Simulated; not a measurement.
# The cost of calculations on Na6Zr

Na6Zr has 7 atoms, and is taken here with a charge of −1 and with spin multiplicity 2. A run at the PBE0-D4/def2-TZVPD level (250 basis functions) needed 39 s, on 4 threads of an Intel Xeon 6975P-C (Granite Rapids).

Neighbour distances: Na–Zr 3.33 to 3.53 Å, Na–Na 3.35 to 3.62 Å. Single points, computed with an electronic-structure code. Settings: def2-TZVPD (250 functions); unrestricted; no search from other starts; core potential. Each one ran with 4 threads of an Intel Xeon 6975P-C (Granite Rapids).

| Method | Energy (hartree) | Wall time | Notes |
| --- | --- | --- | --- |
| PBE-D4 | −1020.12198 | 10 s | started from an earlier run |
| r²SCAN-D4 | −1020.61435 | 74 s | started from an earlier run |
| PBE0-D4 | −1020.16710 | 39 s |  |

No ratio to PBE-D4 is drawn for r²SCAN-D4 or PBE0-D4, because of different settings or a start from an earlier run. The highest filled level lies above zero in at least one run, where the extra charge is then held only by the finite basis. ⟨S²⟩ of the unrestricted determinant reaches 2.42, against 0.75 for a pure spin state.

The PBE0-D4 run was launched with `dft run in.yaml --threads 4 --pin off --events-out ev --progress --plain --max-ram 8704MiB`.

Times are wall-clock times, each measured once on a host shared with other jobs, which makes it rough. The program was a development build of December 2026, and later builds may differ in speed. The results hold for the settings shown, and need not be converged.
